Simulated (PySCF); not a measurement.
# What B3LYP and MP2 cost for CH5BN2

CH5BN2 (SMILES N#C[BH2-][NH3+]) has 9 atoms, and is taken here as neutral and with spin multiplicity 1. A run at the MP2/cc-pVTZ level (190 basis functions) finished in 19 s in PySCF, on 1 thread of an Arm Neoverse V2.

Neighbour distances include: C–N 1.15 Å, B–N 1.65 Å, B–C 1.55 Å, N–H 1.01 to 1.02 Å. Single points, computed with PySCF 2.14.0. Each run used 1 thread of an Arm Neoverse V2.

| Method | Basis | Energy (hartree) | Correlation energy (hartree) | HOMO–LUMO gap (eV) | Dipole (D) | Wall time | Notes |
| --- | --- | --- | --- | --- | --- | --- | --- |
| B3LYP | def2-SVP (81 functions) | −175.35560 | – | 7.35 | 7.30 | 24 s |  |
| MP2 | cc-pVTZ (190 functions) | −175.13283 | −0.68462 | – | – | 19 s | 4 frozen orbitals |

No cost ratio is given, since the runs differ in settings.

The MP2/cc-pVTZ run was launched with `OMP_NUM_THREADS=1 python input.py`.

Times are wall-clock times, each measured once on a shared host, where other jobs can slow it. The results hold for the settings shown, and need not be converged.
